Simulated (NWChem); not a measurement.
What HF and MP2 cost for CH3FInO

CH3FInO (SMILES C[O][In][F]) has 7 atoms, and is taken here as neutral and with spin multiplicity 2. A run at the MP2/def2-SVP level (83 basis functions) finished in 57 s in NWChem, on 1 thread of an Intel Xeon Platinum 8488C (Sapphire Rapids).

Neighbour distances: In–F 1.97 Å, In–O 2.01 Å, C–O 1.41 Å, C–H 1.10 Å. Single points with forces, computed with NWChem 7.3.0. Settings: unrestricted. Each run used 1 thread of an Intel Xeon Platinum 8488C (Sapphire Rapids).

Method  Basis                    Energy (hartree)  Correlation energy (hartree)  Dipole (D)  Wall time  Notes
HF      3-21G (64 functions)     −5927.50321       –                             2.14        13 s
MP2     def2-SVP (83 functions)  −403.54282        −0.58647                      –           57 s       7 frozen orbitals; core potential

No ratio is drawn from the two times, since the runs differ in settings.

The MP2/def2-SVP run was launched with:
    nwchem calc.nw > calc.out

Times are wall-clock times, each measured once on a host shared with other jobs, which makes it rough. The results hold for the settings shown, and need not be converged.
